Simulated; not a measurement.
What PBE and CCSD(T) cost for C3H11Al

C3H11Al has 15 atoms, and is taken here as neutral and with spin multiplicity 1. A run at the CCSD(T)/def2-TZVPP level (289 basis functions) took 84 s, on 8 threads of an Arm Neoverse V2. Every run below took under five minutes.

Neighbour distances: Al–C 1.96 Å, Al–H 1.60 Å, C–H 1.09 to 1.10 Å. No bond of normal length joins C2H7Al and CH4, which come within 2.44 Å. The geometry need not be a minimum. Single points, run with an electronic-structure code. Each one ran with 8 threads of an Arm Neoverse V2.

Method     Basis                       Energy (hartree)  Correlation energy (hartree)  HOMO–LUMO gap (eV)  Wall time  Notes
LDA        def2-TZVPP (289 functions)  −361.16803        –                             –                   0.70 s
PBE-D4     def2-TZVPP (289 functions)  −363.10469        –                             –                   1.1 s
B97M-V     def2-TZVPP (289 functions)  −363.37473        –                             –                   4.0 s
r²SCAN-D4  def2-TZVPP (289 functions)  −363.31785        –                             –                   2.1 s
HF         STO-3G (35 functions)       −357.64797        –                             –                   0.10 s
B3LYP-D4   def2-TZVPP (289 functions)  −363.47918        –                             –                   1.3 s
PBE0-D4    def2-TZVPP (289 functions)  −363.15758        –                             7.45                1.5 s
ωB97M-V    def2-TZVPP (289 functions)  −363.31277        –                             –                   4.0 s
PBE-QIDH   def2-TZVPP (289 functions)  −363.04888        –                             –                   2.6 s      8 frozen orbitals
MP2        def2-QZVPP (571 functions)  −362.68435        −0.69181                      –                   17 s       8 frozen orbitals
RPA@PBE    def2-TZVPP (289 functions)  −363.10417        −1.16641                      –                   2.8 s      8 frozen orbitals
CCSD(T)    def2-TZVPP (289 functions)  −362.71571        −0.73673                      –                   84 s       8 frozen orbitals

With matching settings and hardware, PBE-QIDH/def2-TZVPP took about 2.5 times as long as PBE-D4/def2-TZVPP, RPA@PBE/def2-TZVPP about 2.6 times and CCSD(T)/def2-TZVPP about 80 times. No ratio to PBE-D4/def2-TZVPP is drawn for MP2/def2-QZVPP, since the runs differ in settings.

The CCSD(T)/def2-TZVPP run was launched with:
    dft run in.yaml --threads 8 --pin off --events-out ev --progress --plain --max-ram 19148MiB

Times are wall-clock times, each measured once on a shared host, where other jobs can slow it. The program was a development build of December 2026, and later builds may differ in speed. Unless noted, its times include a search for a lower state from other starts. Results belong to these settings; their convergence is not shown here.
